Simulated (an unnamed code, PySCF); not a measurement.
# C4H9ClO2S: results and run times by method

C4H9ClO2S (SMILES CCC(C)S(=O)(=O)Cl) has 17 atoms, and is taken here as neutral and with spin multiplicity 1. A run at the CCSD(T)/def2-SVP level (165 basis functions) finished in 80 s in the unnamed code, on 4 threads of an Arm Neoverse V1.

Neighbour distances include: S–Cl 2.15 Å, S–O 1.46 Å, C–S 1.84 Å, C–C 1.52 to 1.53 Å. Single points, run with the unnamed code. Hardware for each run: 4 threads of an Arm Neoverse V1.
- MP2 (def2-TZVPP, 396 functions; 16 frozen orbitals): 25 s; energy −1165.14543 hartree, correlation energy −1.57146 hartree
- CCSD(T) (def2-SVP, 165 functions; 16 frozen orbitals): 80 s; energy −1164.21163 hartree, correlation energy −1.34693 hartree

No ratio is drawn from the two times, since the runs differ in settings.

Another geometry was used too. Neighbour distances include: S–Cl 2.04 Å, S–O 1.43 Å, C–S 1.82 Å, C–C 1.51 to 1.52 Å. NMR calculation with field gradients and fields on a grid, run with PySCF 2.14.0 (with in-house routines). Settings: pcSseg-1 (195 functions); density fitting; PBE0. Result: mean C shielding 152.3 ppm, mean H shielding 29.98 ppm, HOMO–LUMO gap 7.58 eV.

Another geometry was used too. Neighbour distances include: S–Cl 2.04 Å, S–O 1.43 Å, C–S 1.82 Å, C–C 1.51 to 1.53 Å. Single point, run with the unnamed code. Settings: def2-SVP (165 functions); no search from other starts. r²SCAN-D4 took 3.3 s on 4 threads of an Arm Neoverse V1. Result: energy −1165.91126 hartree.

The CCSD(T)/def2-SVP run was launched with `dft run input.yaml --threads 4 --pin off --max-ram 7830MiB --events-out events.jsonl --progress --plain --runs-dir runs`.

Times are wall-clock times, each measured once on a shared host, where other jobs can slow it. The times of the unnamed code are those of a development build of December 2026. Unless noted, its times include a search for a lower state from other starts. Results belong to these settings; their convergence is not shown here.
